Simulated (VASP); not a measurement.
# Timings for IrB3: LDA and r²SCAN

The system is a periodic cell of composition IrB3. A run at the r²SCAN level (8 atoms, 7×7×3 k mesh) finished in 2.6 min in VASP, with 1 MPI rank on an Intel Xeon. Every run below took under five minutes.

Cell: 8 atoms, edges of 2.537, 3.836 and 6.682 Å, angles of 90°, 90° and 70.7°, 7.67 Å³ per atom. Single point with forces, stress and populations, computed with VASP 6.6.1. Settings: plane waves to 500 eV with PAW (B, Ir); a 7×7×3 k mesh; spin-polarised; symmetry off. LDA took 2.9 min with 1 MPI rank on an AMD EPYC (Zen 5). Result: no gap, pressure 73.2 GPa, largest force 5.118 eV/Å.

The forces show that the atoms are well away from equilibrium.

Another cell: 8 atoms, edges of 2.557, 3.867 and 6.735 Å, angles of 90°, 90° and 70.7°, 7.86 Å³ per atom. Single point with forces and stress, run with VASP 6.6.1. Settings: plane waves to 550 eV with PAW (B, Ir); a 7×7×3 k mesh; no spin polarisation. r²SCAN took 2.6 min with 1 MPI rank on an Intel Xeon. Result: no gap, pressure 72.7 GPa, largest force 5.051 eV/Å.

The forces show that the atoms are well away from equilibrium. The time of r²SCAN includes a first step with PBE, which took 32 s.

Each step of the r²SCAN run was launched with `mpirun -np 1 vasp_std > vasp.out`.

Times are wall-clock times, each measured once on a shared host, where other jobs can slow it. Results belong to these settings; their convergence is not shown here.
